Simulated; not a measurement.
# The cost of calculations on C18H8S6

C18H8S6 has 32 atoms, and is taken here with a charge of +1 and with spin multiplicity 2. A run at the PBE0-D4/def2-TZVP level (828 basis functions) needed 17 s, on one NVIDIA H100 GPU and 2 threads of an AMD EPYC 7R13 (Zen 3). Every run below took under a minute.

Neighbour distances: C–S 1.73 to 1.76 Å, C–C 1.38 to 1.44 Å, C–H 1.09 Å. Single points, computed with an electronic-structure code. Settings: def2-TZVP (828 functions); unrestricted; no search from other starts; density fitting. Each one ran with one NVIDIA H100 GPU and 2 threads of an AMD EPYC 7R13 (Zen 3).

| Method | Energy (hartree) | Wall time | Notes |
| --- | --- | --- | --- |
| PBE-D4 | −3078.18405 | 12 s | started from an earlier run |
| PBE0-D4 | −3078.38711 | 17 s |  |

No cost ratio is given, since the runs differ in settings.

The PBE0-D4 run was launched with `dft run in.yaml --threads 2 --pin off --events-out ev --progress --plain --max-ram 32768MiB --backend cuda --devices 0, --max-vram 18GiB`.

Times are wall-clock times, each measured once on a host shared with other jobs, which makes it rough. Other jobs may have used the GPU too. The times of the program are those of a development build of December 2026. The results hold for the settings shown, and need not be converged.
